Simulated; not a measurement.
# C2H3F2Si: results and run times by method

C2H3F2Si (SMILES F[Si]1(F)[CH]C1) has 8 atoms, and is taken here as neutral and with spin multiplicity 2. A run at the r²SCAN-D4/def2-SVP level (89 basis functions) took 2.0 s, on 2 threads of an Intel Xeon Platinum 8488C (Sapphire Rapids). Every run below took under ten seconds.

Neighbour distances: Si–F 1.59 to 1.60 Å, Si–C 1.81 to 1.95 Å, C–C 1.50 Å, C–H 1.08 Å. Single points, run with an electronic-structure code. Settings: unrestricted. Hardware for each run: 2 threads of an Intel Xeon Platinum 8488C (Sapphire Rapids).

| Method | Basis | Energy (hartree) | Wall time | Notes |
| --- | --- | --- | --- | --- |
| r²SCAN-D4 | def2-SVP (89 functions) | −566.73223 | 2.0 s | no search from other starts |
| HF | STO-3G (32 functions) | −558.13618 | 0.28 s |  |

No ratio is drawn from the two times, since the runs differ in settings.

The r²SCAN-D4/def2-SVP run was launched with `dft run input.yaml --threads 2 --pin off --max-ram 4350MiB --events-out events.jsonl --progress --plain --runs-dir runs`.

Each time is the wall time of a single run on a shared host, where other jobs can slow it. The times of the program are those of a development build of December 2026. Unless noted, its times include a search for a lower state from other starts. Results belong to these settings; their convergence is not shown here.
